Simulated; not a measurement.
The cost of calculations on Ge2SiNH5

Ge2SiNH5 has 9 atoms, and is taken here as neutral and with spin multiplicity 1. A run at the r²SCAN-D4/def2-SVP level (121 basis functions) took 1.6 s, on 2 threads of an Intel Xeon 6975P-C (Granite Rapids). Every run below took under ten seconds.

Neighbour distances include: Ge–Ge 2.92 Å, Ge–Si 2.36 Å, Ge–N 1.95 to 2.04 Å, Si–N 1.82 Å. Single points, run with an electronic-structure code. Each run used 2 threads of an Intel Xeon 6975P-C (Granite Rapids).

Method     Basis                     Energy (hartree)  HOMO–LUMO gap (eV)  Wall time  Notes
r²SCAN-D4  def2-SVP (121 functions)  −4500.51935       3.25                1.6 s      no search from other starts
HF         STO-3G (55 functions)     −4445.69186       –                   0.34 s

No cost ratio is given, since the runs differ in settings.

The r²SCAN-D4/def2-SVP run was launched with:
    dft run input.yaml --threads 2 --pin off --max-ram 4350MiB --events-out events.jsonl --progress --plain --runs-dir runs

Each time is the wall time of a single run on a shared host, where other jobs can slow it. The times of the program are those of a development build of December 2026. Unless noted, its times include a search for a lower state from other starts. Results belong to these settings; their convergence is not shown here.
